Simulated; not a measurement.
How long does r²SCAN take for LaAu2Si2?

The system is a crystal of composition LaAu2Si2. A relaxation of cell and atoms at the r²SCAN level (5 atoms, 6×6×6 k mesh) took 14 s, on 8 threads of an AMD EPYC 7R43 (Zen 3).

Starting cell: 5 atoms, space group I4/mmm, edges of 6.243 Å, angles of 140.7°, 140.7° and 56.7°, 19.34 Å³ per atom. Relaxations of cell and atoms, run with an electronic-structure code. Settings: a 6×6×6 k mesh; no spin polarisation.

Method  Basis        Relaxed volume (Å³/atom)  Gap (eV)  Wall time  Hardware
PBE     PAW, 420 eV  19.84                     none      5.4 s      8 threads, Arm Neoverse V2
PBEsol  PAW, 420 eV  19.05                     none      6.2 s      8 threads, Arm Neoverse V2
r²SCAN  PAW, 500 eV  19.57                     none      14 s       8 threads, AMD EPYC 7R43 (Zen 3)

No ratio to PBE is drawn for r²SCAN, since the runs differ in hardware and settings.

The r²SCAN run was launched with:
    dft run input.yaml --threads 8 --pin off --max-ram 14336MiB --backend cpu --events-out ev --progress --plain --runs-dir out

Times are wall-clock times, each measured once on a host shared with other jobs, which makes it rough. The program was a development build of December 2026, and later builds may differ in speed. The results hold for the settings shown, and need not be converged.
